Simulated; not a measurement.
# The cost of calculations on C2H3BClFS

C2H3BClFS (SMILES C=C(F)B(S)Cl) has 9 atoms, and is taken here as neutral and with spin multiplicity 1. A run at the CCSD(T)/def2-TZVPP level (250 basis functions) finished in 4.8 min, on 4 threads of an Arm Neoverse N1. Every run below took under five minutes.

Neighbour distances include: B–Cl 1.75 Å, B–S 1.79 Å, C–F 1.35 Å, C–C 1.33 Å. Single points, computed with an electronic-structure code. Hardware for each run: 4 threads of an Arm Neoverse N1.

| Method | Basis | Energy (hartree) | Correlation energy (hartree) | HOMO–LUMO gap (eV) | Dipole (D) | Wall time | Notes |
| --- | --- | --- | --- | --- | --- | --- | --- |
| PBE-D4 | def2-TZVPP (250 functions) | −1060.67784 | – | 3.70 | 1.59 | 4.3 s | also forces |
| r²SCAN-D4 | def2-TZVPP (250 functions) | −1061.10564 | – | 4.10 | 1.65 | 8.5 s | also forces |
| B3LYP-D4 | def2-TZVPP (250 functions) | −1061.31450 | – | 5.32 | 1.74 | 8.5 s | also forces |
| PBE0-D4 | def2-TZVPP (250 functions) | −1060.75584 | – | 5.73 | – | 6.0 s |  |
| ωB97X-V | def2-TZVPP (250 functions) | −1061.07128 | – | 10.17 | – | 14 s |  |
| B2PLYP | def2-TZVPP (250 functions) | −1060.85855 | – | – | – | 10 s | 14 frozen orbitals |
| MP2 | def2-QZVPP (458 functions) | −1059.93412 | −1.10814 | – | – | 38 s | 14 frozen orbitals |
| CCSD(T) | def2-TZVPP (250 functions) | −1059.91180 | −1.11789 | – | – | 4.8 min | 14 frozen orbitals |

At the same numerical settings on the same kind of machine, r²SCAN-D4/def2-TZVPP took about 2.0 times as long as PBE-D4/def2-TZVPP, and B3LYP-D4/def2-TZVPP about 2.0 times. No ratio to PBE-D4/def2-TZVPP is drawn for the other higher levels, since the runs differ in settings.

The CCSD(T)/def2-TZVPP run was launched with `dft run in.yaml --threads 4 --pin off --events-out ev --progress --plain --max-ram 10444MiB`.

Each time is the wall time of a single run on a host shared with other jobs, which makes it rough. The times of the program are those of a development build of December 2026. Unless noted, its times include a search for a lower state from other starts. Results belong to these settings; their convergence is not shown here.
